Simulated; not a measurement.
# How long does r²SCAN take for K3Hg?

The system is a crystal of composition K3Hg. A relaxation of cell and atoms at the r²SCAN level (4 atoms, 12×12×12 k mesh) took 11 min, on 1 thread of an Arm Neoverse V1.

Starting cell: 4 atoms, space group I4/mmm, edges of 7.035 Å, angles of 131.2°, 131.2° and 71.6°, 48.27 Å³ per atom. Relaxations of cell and atoms, computed with an electronic-structure code. Settings: a 12×12×12 k mesh; no spin polarisation.

| Method | Basis | Relaxed volume (Å³/atom) | Gap (eV) | Wall time | Hardware |
| --- | --- | --- | --- | --- | --- |
| PBE | PAW, 420 eV | 51.88 | none | 5.8 min | 1 thread, AMD EPYC 7R43 (Zen 3) |
| r²SCAN | PAW, 500 eV | 48.44 | none | 11 min | 1 thread, Arm Neoverse V1 |

No cost ratio is given, since the runs differ in hardware and settings.

The r²SCAN run was launched with `dft run input.yaml --threads 1 --pin off --max-ram 3072MiB --backend cpu --events-out ev --progress --plain --runs-dir out`.

Times are wall-clock times, each measured once on a host shared with other jobs, which makes it rough. The times of the program are those of a development build of December 2026. Results belong to these settings; their convergence is not shown here.
